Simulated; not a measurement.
# CH3NSi2: results and run times by method

CH3NSi2 has 7 atoms, and is taken here as neutral and with spin multiplicity 1. A run at the r²SCAN-D4/def2-SVP level (79 basis functions) finished in 2.0 s, on 1 thread of an Intel Xeon at 2.7 GHz. Every run below took under ten seconds.

Neighbour distances include: Si–Si 2.28 Å, Si–N 1.68 Å, Si–C 1.95 Å, C–N 1.43 Å. Single points, computed with an electronic-structure code. Each one ran with 1 thread of an Intel Xeon at 2.7 GHz.
- r²SCAN-D4 (def2-SVP, 79 functions; no search from other starts): 2.0 s; energy −673.16550 hartree, HOMO–LUMO gap 1.49 eV
- HF (STO-3G, 31 functions): 0.51 s; energy −663.92576 hartree

No ratio is drawn from the two times, since the runs differ in settings.

The r²SCAN-D4/def2-SVP run was launched with `dft run input.yaml --threads 1 --pin off --max-ram 2610MiB --events-out events.jsonl --progress --plain --runs-dir runs`.

Times are wall-clock times, each measured once on a shared host, where other jobs can slow it. The times of the program are those of a development build of December 2026. Unless noted, its times include a search for a lower state from other starts. The results hold for the settings shown, and need not be converged.
